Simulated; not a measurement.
# C2H5NaS at 3 levels of theory: results, times and hardware

C2H5NaS has 9 atoms, and is taken here as neutral and with spin multiplicity 1. A geometry optimisation at the PBE0-D4/def2-SVP level (86 basis functions) needed 2.0 min, on 1 thread of an Arm Neoverse N1. Every run below took under five minutes.

Neighbour distances at the start: Na–S 3.32 Å, C–S 1.81 to 1.82 Å, Na–C 2.35 Å, C–H 1.11 to 1.12 Å. Geometry optimisations, computed with an electronic-structure code. Settings: def2-SVP (86 functions).

| Method | Energy (hartree) | Dipole (D) | Wall time | Hardware |
| --- | --- | --- | --- | --- |
| PBE-D4 | −639.03269 | 5.47 | 69 s | 1 thread, Intel Xeon at 2.5 GHz (Skylake/Cascade Lake) |
| HF | −637.74006 | 6.65 | 2.1 min | 1 thread, Intel Xeon at 2.5 GHz (Skylake/Cascade Lake) |
| PBE0-D4 | −639.09229 | 7.05 | 2.0 min | 1 thread, Arm Neoverse N1 |

No ratio to PBE-D4 is drawn for PBE0-D4, since the runs differ in hardware. A busy host probably lengthened the run of PBE-D4.

The PBE0-D4 run was launched with `dft run input.yaml --threads 1 --pin off --max-ram 2560MiB --backend cpu --events-out ev --progress --plain --runs-dir out`.

Each time is the wall time of a single run on a shared host, where other jobs can slow it. The program was a development build of December 2026, and later builds may differ in speed. Unless noted, its times include a search for a lower state from other starts. The results hold for the settings shown, and need not be converged.
